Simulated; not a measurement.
# How long does CCSD(T) take for CH4OSSi?

CH4OSSi (SMILES OC1[SiH2]S1) has 8 atoms, and is taken here as neutral and with spin multiplicity 1. A run at the CCSD(T)/def2-TZVPP level (202 basis functions) took 63 s, on 2 threads of an Arm Neoverse V1. Every run below took under five minutes.

Neighbour distances include: Si–S 2.09 Å, C–S 1.89 Å, Si–C 1.85 Å, C–O 1.38 Å. Single points, run with an electronic-structure code. Hardware for each run: 2 threads of an Arm Neoverse V1.

| Method | Basis | Energy (hartree) | Correlation energy (hartree) | HOMO–LUMO gap (eV) | Dipole (D) | Wall time | Notes |
| --- | --- | --- | --- | --- | --- | --- | --- |
| LDA | def2-TZVPP (202 functions) | −800.04150 | – | 4.57 | – | 1.4 s |  |
| revPBE-D4 | def2-TZVPP (202 functions) | −803.33096 | – | 4.70 | – | 2.5 s |  |
| B97M-V | def2-TZVPP (202 functions) | −803.27913 | – | 5.22 | – | 11 s |  |
| r²SCAN-D4 | def2-TZVPP (202 functions) | −803.36505 | – | 5.20 | 1.24 | 6.5 s | also forces |
| HSE06-D4 | def2-TZVPP (202 functions) | −803.07505 | – | 5.93 | – | 3.5 s |  |
| PBE0-D4 | def2-TZVPP (202 functions) | −803.09487 | – | 6.70 | – | 3.4 s |  |
| r²SCAN0-D4 | def2-TZVPP (202 functions) | −803.33975 | – | 7.04 | – | 6.0 s |  |
| PBE-QIDH | def2-TZVPP (202 functions) | −802.89967 | – | – | – | 6.0 s | 12 frozen orbitals |
| MP2 | def2-QZVPP (374 functions) | −802.35244 | −0.75534 | – | – | 19 s | 12 frozen orbitals |
| RPA@PBE | def2-TZVPP (202 functions) | −802.67081 | −1.15261 | – | – | 5.0 s | 12 frozen orbitals |
| CCSD(T) | def2-TZVPP (202 functions) | −802.33954 | −0.76794 | – | – | 63 s | 12 frozen orbitals |

On like hardware and at like settings, PBE-QIDH/def2-TZVPP took about 4.3 times as long as LDA/def2-TZVPP, RPA@PBE/def2-TZVPP about 3.5 times and CCSD(T)/def2-TZVPP about 45 times. No ratio to LDA/def2-TZVPP is drawn for r²SCAN-D4/def2-TZVPP or MP2/def2-QZVPP, since the runs differ in settings.

The CCSD(T)/def2-TZVPP run was launched with `dft run in.yaml --threads 2 --pin off --events-out ev --progress --plain --max-ram 4352MiB`.

Each time is the wall time of a single run on a host shared with other jobs, which makes it rough. The times of the program are those of a development build of December 2026. Unless noted, its times include a search for a lower state from other starts. Results belong to these settings; their convergence is not shown here.
